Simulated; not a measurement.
# AlN2H6F: results and run times by method

AlN2H6F has 10 atoms, and is taken here as neutral and with spin multiplicity 1. A geometry optimisation at the PBE0-D4/6-31G* level (76 basis functions) finished in 59 s, on 1 thread of an Arm Neoverse V1. Every run below took under five minutes.

Neighbour distances at the start: Al–F 1.68 Å, Al–N 1.77 Å, N–H 1.01 Å, H–H 0.71 Å. No bond of normal length joins AlN2H4F and H2, which come within 2.12 Å. Geometry optimisation, computed with an electronic-structure code. Settings: 6-31G* (76 functions). PBE0-D4 took 59 s on 1 thread of an Arm Neoverse V1. Result: energy −455.13513 hartree, dipole 2.43 D.

Neighbour distances at the start: Al–F 1.73 Å, Al–N 1.77 Å, N–H 1.01 Å, H–H 0.69 Å. No bond of normal length joins AlN2H4F and H2, which come within 2.18 Å. Geometry optimisation, run with an electronic-structure code. Settings: 6-31G* (76 functions). r²SCAN took 31 s on 2 threads of an Arm Neoverse V2. Result: energy −455.34213 hartree, dipole 2.41 D.

The PBE0-D4 run was launched with `dft run input.yaml --threads 1 --pin off --max-ram 2048MiB --backend cpu --events-out ev --progress --plain --runs-dir out`.

Each time is the wall time of a single run on a shared host, where other jobs can slow it. The program was a development build of December 2026, and later builds may differ in speed. Unless noted, its times include a search for a lower state from other starts. The results hold for the settings shown, and need not be converged.
